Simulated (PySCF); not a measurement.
# C4H14Ge3: results and run times by method

C4H14Ge3 (SMILES [GeH3][GeH2][GeH2][CH]1CCC1) has 21 atoms, and is taken here as neutral and with spin multiplicity 1. An NMR calculation at the PBE0/pcSseg-1 level (261 basis functions) finished in 72 s in PySCF, on 1 thread of an Arm Neoverse V2.

Neighbour distances include: Ge–Ge 2.43 Å, Ge–C 1.96 Å, C–C 1.54 to 1.55 Å, Ge–H 1.54 to 1.55 Å. NMR calculations, computed with PySCF 2.14.0 (with in-house routines). Settings: pcSseg-1 (261 functions); density fitting. Each run used 1 thread of an Arm Neoverse V2.

| Method | Mean C shielding (ppm) | Mean H shielding (ppm) | HOMO–LUMO gap (eV) | Wall time | Notes |
| --- | --- | --- | --- | --- | --- |
| PBE0 | 160.2 | 28.37 | 7.67 | 72 s | also field gradients |
| WP04 | 145.0 | 28.96 | 6.90 | 72 s |  |

No cost ratio is given, since the runs differ in settings.

Each time is the wall time of a single run on a shared host, where other jobs can slow it. Results belong to these settings; their convergence is not shown here.
